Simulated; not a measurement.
# The cost of calculations on CH3Bi

CH3Bi (SMILES [CH3][Bi]) has 5 atoms, and is taken here as neutral and with spin multiplicity 3, which need not be its ground state. A geometry optimisation at the B2PLYP/def2-TZVPP level (123 basis functions) took 2.2 min, on 2 threads of an Intel Xeon at 2.5 GHz (Skylake/Cascade Lake). Every run below took under five minutes.

Neighbour distances at the start: C–Bi 2.26 Å, C–H 1.09 Å. Geometry optimisations, computed with an electronic-structure code. Settings: def2-TZVPP (123 functions); unrestricted; core potential. Each one ran with 2 threads of an Intel Xeon at 2.5 GHz (Skylake/Cascade Lake).

| Method | Energy (hartree) | Dipole (D) | Wall time | Notes |
| --- | --- | --- | --- | --- |
| PBE-D4 | −254.50765 | 0.20 | 26 s |  |
| r²SCAN-D4 | −254.61530 | 0.28 | 48 s |  |
| B3LYP-D4 | −254.62081 | 0.14 | 41 s |  |
| B2PLYP | −254.27004 | – | 2.2 min | 5 frozen orbitals |

No ratio to PBE-D4 is drawn for r²SCAN-D4, B3LYP-D4 or B2PLYP, because of possibly different numbers of steps.

The B2PLYP run was launched with `dft run input.yaml --threads 2 --pin off --max-ram 5120MiB --backend cpu --events-out ev --progress --plain --runs-dir out`.

Times are wall-clock times, each measured once on a shared host, where other jobs can slow it. The program was a development build of December 2026, and later builds may differ in speed. Unless noted, its times include a search for a lower state from other starts. Results belong to these settings; their convergence is not shown here.
